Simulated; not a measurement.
# Timings for CB2O: r²SCAN and PBE0

CB2O (SMILES O=c1bb1) has 4 atoms, and is taken here as neutral and with spin multiplicity 3, which need not be its ground state. A run at the PBE0/def2-TZVPD level (151 basis functions) finished in 33 s, on 1 thread of an AMD EPYC (Zen 3). Every run below took under a minute.

Neighbour distances: C–O 1.18 Å, B–C 1.59 Å, B–B 1.52 Å. Single point, run with an electronic-structure code. Settings: def2-TZVPD (151 functions); unrestricted. PBE0 took 33 s on 1 thread of an AMD EPYC (Zen 3). Result: energy −162.66916 hartree.

Another geometry was used too. Neighbour distances: C–O 1.19 Å, B–C 1.52 Å, B–B 1.44 Å. Single point, run with an electronic-structure code. Settings: def2-SVP (56 functions); unrestricted; no search from other starts. r²SCAN-D4 took 11 s on 1 thread of an AMD EPYC (Zen 3). Result: energy −162.58050 hartree.

A busy host probably lengthened the run of r²SCAN-D4.

The PBE0/def2-TZVPD run was launched with `dft run input.yaml --threads 1 --pin off --max-ram 2610MiB --events-out events.jsonl --progress --plain --runs-dir runs`.

Times are wall-clock times, each measured once on a shared host, where other jobs can slow it. The program was a development build of December 2026, and later builds may differ in speed. Unless noted, its times include a search for a lower state from other starts. The results hold for the settings shown, and need not be converged.
